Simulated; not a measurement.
# The cost of calculations on AgSbO2

The system is a crystal of composition AgSbO2. A run at the HSE06 level (4 atoms, 6×6×4 k mesh) needed 85 s, on 2 threads of an Arm Neoverse V2. Every run below took under five minutes.

Cell: 4 atoms, space group P4/mmm, edges of 3.523, 3.523 and 4.581 Å, angles of 90°, 14.21 Å³ per atom. Single points with forces and stress, computed with an electronic-structure code. Settings: no spin polarisation. Each one ran with 2 threads of an Arm Neoverse V2.

| Method | Basis | k mesh | Gap (eV) | Pressure (GPa) | Wall time | Notes |
| --- | --- | --- | --- | --- | --- | --- |
| PBE | PAW, 420 eV | 8×8×6 | none | 3.6 | 3.6 s | also bands on a path |
| r²SCAN | PAW, 500 eV | 8×8×6 | none | −0.1 | 7.7 s | also bands on a path and fields on a grid |
| HSE06 | PAW, 420 eV | 6×6×4 | none | −0.8 | 85 s | also bands on a path |
| PBE0 | PAW, 420 eV | 6×6×4 | 0.53 | −0.6 | 52 s |  |

No ratio to PBE is drawn for r²SCAN, HSE06 or PBE0, since the runs differ in settings.

The starting cell is the same as above. Relaxation of cell and atoms, computed with an electronic-structure code. Further output: fields on a grid. Settings: plane waves to 420 eV with PAW; a 4×4×4 k mesh; no spin polarisation. HSE06 took 71 s on 2 threads of an Arm Neoverse V2. Result: relaxed volume 14.15 Å³/atom, no gap.

Starting cell: 4 atoms, space group P4/mmm, edges of 3.560, 3.560 and 4.615 Å, angles of 90°, 14.62 Å³ per atom. Relaxations of cell and atoms, run with an electronic-structure code. Settings: a 6×6×6 k mesh; no spin polarisation. Each one ran with 2 threads of an Arm Neoverse V2.

| Method | Basis | Relaxed volume (Å³/atom) | Gap (eV) | Wall time |
| --- | --- | --- | --- | --- |
| PBEsol | PAW, 420 eV | 13.93 | none | 8.7 s |
| r²SCAN | PAW, 500 eV | 14.21 | none | 21 s |

No cost ratio is given, since the runs differ in settings.

The HSE06 (single point) run was launched with `dft run input.yaml --threads 2 --pin off --max-ram 2211MiB --backend cpu --events-out ev --progress --plain --runs-dir out`.

Times are wall-clock times, each measured once on a host shared with other jobs, which makes it rough. The program was a development build of December 2026, and later builds may differ in speed. Gaps are read on the k mesh, which can miss the band edges. The results hold for the settings shown, and need not be converged.
